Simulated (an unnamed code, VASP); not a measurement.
# How long does HSE06 take for Al30GeO48?

The system is a supercell of composition Al30GeO48 with a charge of −2 per cell. A run at the HSE06 level (79 atoms, 1×1×1 k mesh) took 21 s in the unnamed code, on 8 threads of an Intel Xeon 6975P-C (Granite Rapids).

Cell: 79 atoms, edges of 10.361 Å, angles of 55.3°, 8.87 Å³ per atom. Single points with forces, computed with the unnamed code. Settings: no spin polarisation. Each one ran with 8 threads of an Intel Xeon 6975P-C (Granite Rapids).
- PBE (plane waves to 420 eV with PAW (an earlier set); 1×1×1 shifted mesh): 3.2 s; gap 4.58 eV, largest force 0.029 eV/Å
- r²SCAN (plane waves to 500 eV with PAW (an earlier set); 1×1×1 mesh): 3.4 s; gap 5.18 eV, largest force 0.274 eV/Å
- HSE06 (plane waves to 420 eV with PAW (an earlier set); 1×1×1 mesh): 21 s; gap 6.38 eV, largest force 0.372 eV/Å

No ratio to PBE is drawn for r²SCAN or HSE06, since the runs differ in settings.

The cell is the same as above. Single point with forces and stress, run with VASP 6.6.1. Settings: plane waves to 520 eV with PAW (Al, Ge_d, O); a 1×1×1 k mesh; no spin polarisation. HSE06 (PRECFOCK = Fast) result: largest force 0.370 eV/Å.

The HSE06 (unnamed code) run was launched with `dft run input.yaml --threads 8 --pin off --max-ram 19783MiB --backend cpu --events-out ev --progress --plain --runs-dir out`.

Each time is the wall time of a single run on a shared host, where other jobs can slow it. The times of the unnamed code are those of a development build of December 2026. Gaps lie between the cell's highest filled and lowest empty level on the k mesh. The 1×1×1 mesh is coarse, and a denser one would cost more. The results hold for the settings shown, and need not be converged.
